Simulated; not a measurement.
What r²SCAN and CCSD(T) cost for Si2N2

Si2N2 (SMILES N#[Si]N=[Si]) has 4 atoms, and is taken here as neutral and with spin multiplicity 1. A run at the CCSD(T)/def2-TZVPP level (146 basis functions) finished in 8.1 s, on 2 threads of an Intel Xeon 6975P-C (Granite Rapids). Every run below took under ten seconds.

Neighbour distances: Si–N 1.56 to 1.68 Å. Single points, computed with an electronic-structure code. Each run used 2 threads of an Intel Xeon 6975P-C (Granite Rapids).

Method     Basis                    Energy (hartree)  HOMO–LUMO gap (eV)  Wall time  Notes
r²SCAN-D4  def2-SVP (64 functions)  −688.00280        2.49                0.65 s     no search from other starts
HF         STO-3G (28 functions)    −678.48079        –                   0.10 s

No cost ratio is given, since the runs differ in settings.

Another geometry was used too. Neighbour distances: Si–N 1.57 to 1.66 Å. Single point, run with an electronic-structure code. Settings: def2-TZVPP (146 functions). CCSD(T) (12 frozen orbitals) took 8.1 s on 2 threads of an Intel Xeon 6975P-C (Granite Rapids). Result: energy −687.35794 hartree, correlation energy −0.65865 hartree.

The CCSD(T)/def2-TZVPP run was launched with:
    dft run input.yaml --threads 2 --pin off --max-ram 4350MiB --events-out events.jsonl --progress --plain --runs-dir runs

Each time is the wall time of a single run on a shared host, where other jobs can slow it. The times of the program are those of a development build of December 2026. Unless noted, its times include a search for a lower state from other starts. Results belong to these settings; their convergence is not shown here.
